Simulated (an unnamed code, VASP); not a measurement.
# Timings for BeCd3S4: PBE, HSE06 and more

The system is a crystal of composition BeCd3S4. A run at the HSE06 level (8 atoms, 4×4×4 k mesh) took 48 s in the unnamed code, on one NVIDIA H100 GPU and 2 threads of an AMD EPYC 7R13 (Zen 3).

Cell: 8 atoms, space group P-43m, edges of 5.616 Å, angles of 90°, 22.14 Å³ per atom. Single points with forces, stress and bands on a path, computed with the unnamed code. Settings: a 4×4×4 k mesh; no spin polarisation.

| Method | Basis | Gap (eV) | Pressure (GPa) | Largest force (eV/Å) | Wall time | Hardware | Notes |
| --- | --- | --- | --- | --- | --- | --- | --- |
| PBE | PAW, 420 eV | 1.73 | 1.3 | 0.109 | 4.8 s | 2 threads, Arm Neoverse V2 |  |
| r²SCAN | PAW, 500 eV | 2.17 | 0.0 | 0.005 | 7.9 s | 2 threads, AMD EPYC 7R13 (Zen 3) | also fields on a grid |
| HSE06 | PAW, 420 eV | 2.76 | 0.0 | 0.018 | 48 s | 1 × NVIDIA H100 + 2 threads, AMD EPYC 7R13 (Zen 3) |  |
| PBE0 | PAW, 420 eV | 3.41 | −0.1 | 0.005 | 46 s | 1 × NVIDIA H100 + 2 threads, AMD EPYC 7R13 (Zen 3) |  |

No ratio to PBE is drawn for r²SCAN, HSE06 or PBE0, since the runs differ in hardware or settings. The gap is 1.03 eV wider with HSE06 than with PBE.

Starting cell: 8 atoms, space group P-43m, edges of 5.650 Å, angles of 90°, 22.55 Å³ per atom. Relaxation of cell and atoms, computed with VASP 6.6.1. Settings: plane waves to 660 eV with PAW (Be, Cd, S); a 4×4×4 k mesh; no spin polarisation; r²SCAN with 1 MPI rank on an Intel Xeon. Result: relaxed volume 22.23 Å³/atom, gap 2.16 eV.

r²SCAN includes a first relaxation with PBE.

Each step of the r²SCAN (VASP) run was launched with `mpirun -np 1 vasp_std > vasp.out`.

Each time is the wall time of a single run on a shared host, where other jobs can slow it. Other jobs may have used the GPU too. The unnamed code was a development build of December 2026, and later builds may differ in speed. Gaps are read on the k mesh, which can miss the band edges. The results hold for the settings shown, and need not be converged.
